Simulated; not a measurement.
# CaCl2 at 2 levels of theory: results, times and hardware

The system is a crystal of composition CaCl2. A relaxation of cell and atoms at the r²SCAN+rVV10 level (6 atoms, 6×6×6 k mesh) took 5.8 min, on 2 threads of an Intel Xeon at 2.5 GHz (Skylake/Cascade Lake).

Starting cell: 6 atoms, space group Ibam, edges of 5.797 Å, angles of 114.4°, 109.4° and 104.7°, 24.82 Å³ per atom. Relaxation of cell and atoms, run with an electronic-structure code. Settings: plane waves to 500 eV with PAW; a 6×6×6 k mesh; no spin polarisation. r²SCAN+rVV10 took 5.8 min on 2 threads of an Intel Xeon at 2.5 GHz (Skylake/Cascade Lake). Result: relaxed volume 23.45 Å³/atom, gap 3.76 eV.

Starting cell: 6 atoms, space group P1, edges of 5.861, 5.834 and 5.790 Å, angles of 114.6°, 108.7° and 104.3°, 25.50 Å³ per atom. Relaxation of cell and atoms, run with an electronic-structure code. Settings: plane waves to 420 eV with PAW; a 4×4×4 k mesh; no spin polarisation. PBEsol took 4.1 min on 2 threads of an Intel Xeon at 2.5 GHz (Skylake/Cascade Lake). Result: relaxed volume 30.23 Å³/atom, gap 5.52 eV.

The r²SCAN+rVV10 run was launched with `dft run input.yaml --threads 2 --pin off --max-ram 2211MiB --backend cpu --events-out ev --progress --plain --runs-dir out`.

Times are wall-clock times, each measured once on a shared host, where other jobs can slow it. The times of the program are those of a development build of December 2026. Gaps are read on the k mesh, which can miss the band edges. The results hold for the settings shown, and need not be converged.
